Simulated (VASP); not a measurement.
What PBE and r²SCAN cost for Al11O15

The system is a slab of composition Al11O15. A run at the r²SCAN+rVV10 level (26 atoms, 9×9×1 k mesh) finished in 2.9 h in VASP, with 1 MPI rank on an Intel Xeon.

Cell: 26 atoms, edges of 4.811, 4.811 and 31.611 Å, angles of 90°, 90° and 120°. Single point with forces and stress, run with VASP 6.6.1. Settings: plane waves to 520 eV with PAW (Al, O); a 9×9×1 k mesh; no spin polarisation. PBE took 23 min with 1 MPI rank on an Intel Xeon (Emerald Rapids). Result: no gap, largest force 0.036 eV/Å.

Another structure of this composition: 26 atoms, edges of 4.754, 4.754 and 32.126 Å, angles of 90°, 90° and 120°. Single point with forces and stress, computed with VASP 6.6.1. Settings: plane waves to 580 eV with PAW (Al, O); a 9×9×1 k mesh; no spin polarisation. r²SCAN+rVV10 took 2.9 h with 1 MPI rank on an Intel Xeon. Result: no gap, largest force 1.035 eV/Å.

The forces show that the atoms are well away from equilibrium. The time of r²SCAN+rVV10 includes a first step with PBE, which took 40 min.

Each step of the r²SCAN+rVV10 run was launched with:
    mpirun -np 1 vasp_std > vasp.out

Times are wall-clock times, each measured once on a host shared with other jobs, which makes it rough. The results hold for the settings shown, and need not be converged.
